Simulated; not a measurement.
# Co4 at 9 levels of theory: results, times and hardware

Co4 has 4 atoms, and is taken here as neutral and with spin multiplicity 9, which need not be its ground state. A run at the RPA@PBE/def2-TZVP level (180 basis functions) needed 21 s, on 4 threads of an Arm Neoverse V1, building on an earlier run. Every run below took under five minutes.

Neighbour distances: Co–Co 2.25 Å. Single points, computed with an electronic-structure code. Settings: unrestricted; no search from other starts. Each run used 4 threads of an Arm Neoverse V1.

| Method | Basis | Energy (hartree) | Correlation energy (hartree) | Wall time | Notes |
| --- | --- | --- | --- | --- | --- |
| PBE-D4 | def2-TZVP (180 functions) | −5530.23203 | – | 25 s | started from an earlier run |
| B97M-V | def2-TZVP (180 functions) | −5529.88375 | – | 2.4 min | started from an earlier run |
| r²SCAN-D4 | def2-TZVP (180 functions) | −5531.04868 | – | 69 s | started from an earlier run |
| HF | 6-31G (108 functions) | −5524.57774 | – | 26 s |  |
| B3LYP-D4 | 6-31G (108 functions) | −5530.31455 | – | 2.1 min |  |
| BHLYP-D4 | def2-TZVP (180 functions) | −5530.82084 | – | 1.7 min | started from an earlier run |
| PBE0-D4 | def2-TZVP (180 functions) | −5530.12553 | – | 3.2 min | started from an earlier run; also forces |
| MP2 | def2-TZVP (180 functions) | −5527.57773 | −2.27844 | 56 s | 20 frozen orbitals; started from an earlier run |
| RPA@PBE | def2-TZVP (180 functions) | −5528.19106 | −3.77150 | 21 s | 20 frozen orbitals; started from an earlier run |

With matching settings and hardware, B3LYP-D4/6-31G took about 4.7 times as long as HF/6-31G. No ratio to HF/6-31G is drawn for the other higher levels, since the runs differ in settings. ⟨S²⟩ of the unrestricted determinant reaches 23.59, against 20.00 for a pure spin state.

The RPA@PBE/def2-TZVP run was launched with `dft run in.yaml --threads 4 --pin off --events-out ev --progress --plain --max-ram 4787MiB`.

Times are wall-clock times, each measured once on a host shared with other jobs, which makes it rough. The times of the program are those of a development build of December 2026. Results belong to these settings; their convergence is not shown here.
